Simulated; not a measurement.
# What PBE and r²SCAN cost for Lu

The system is a crystal of composition Lu. A run at the r²SCAN level (3 atoms, 12×12×12 k mesh) needed 7.5 min, on 2 threads of an Arm Neoverse N1. Every run below took under ten minutes.

Cell: 3 atoms, space group R-3m, edges of 3.481, 3.481 and 8.720 Å, angles of 78.5°, 78.5° and 60°, 29.69 Å³ per atom. Single points with forces, populations and fields on a grid, run with an electronic-structure code. Settings: plane waves to 500 eV with PAW; a 12×12×12 k mesh; spin-polarised. Each one ran with 2 threads of an Arm Neoverse N1.
- PBE (started from an earlier run; also DOS): 7.5 min; no gap, largest force 0.004 eV/Å, net moment 0.00 μB
- r²SCAN (also stress and Bader charges): 7.5 min; no gap, pressure −0.5 GPa, largest force 0.018 eV/Å, net moment 1.59 μB

No ratio is drawn from the two times, since the runs differ in settings.

The r²SCAN run was launched with `dft run input.yaml --threads 2 --pin off --max-ram 4096MiB --backend cpu --events-out ev --progress --plain --runs-dir out`.

Each time is the wall time of a single run on a shared host, where other jobs can slow it. The program was a development build of December 2026, and later builds may differ in speed. With spin, its times can include a search for a lower state. Results belong to these settings; their convergence is not shown here.
